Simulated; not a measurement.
# What HF and r²SCAN cost for C3H7F2Ga

C3H7F2Ga has 13 atoms, and is taken here as neutral and with spin multiplicity 1. A run at the r²SCAN-D4/def2-SVP level (137 basis functions) took 7.5 s, on 2 threads of an Intel Xeon at 2.5 GHz (Skylake/Cascade Lake).

Neighbour distances: Ga–F 1.84 Å, C–F 1.40 Å, C–C 1.52 Å, C–H 1.09 Å. No bond of normal length joins C3H7F and GaF, which come within 2.42 Å. Single points, computed with an electronic-structure code. Each one ran with 2 threads of an Intel Xeon at 2.5 GHz (Skylake/Cascade Lake).
- r²SCAN-D4 (def2-SVP, 137 functions; no search from other starts): 7.5 s; energy −2242.46967 hartree
- HF (STO-3G, 50 functions): 9.1 s; energy −2213.20149 hartree

No ratio is drawn from the two times, since the runs differ in settings.

The r²SCAN-D4/def2-SVP run was launched with `dft run input.yaml --threads 2 --pin off --max-ram 4350MiB --events-out events.jsonl --progress --plain --runs-dir runs`.

Each time is the wall time of a single run on a host shared with other jobs, which makes it rough. The program was a development build of December 2026, and later builds may differ in speed. Unless noted, its times include a search for a lower state from other starts. Results belong to these settings; their convergence is not shown here.
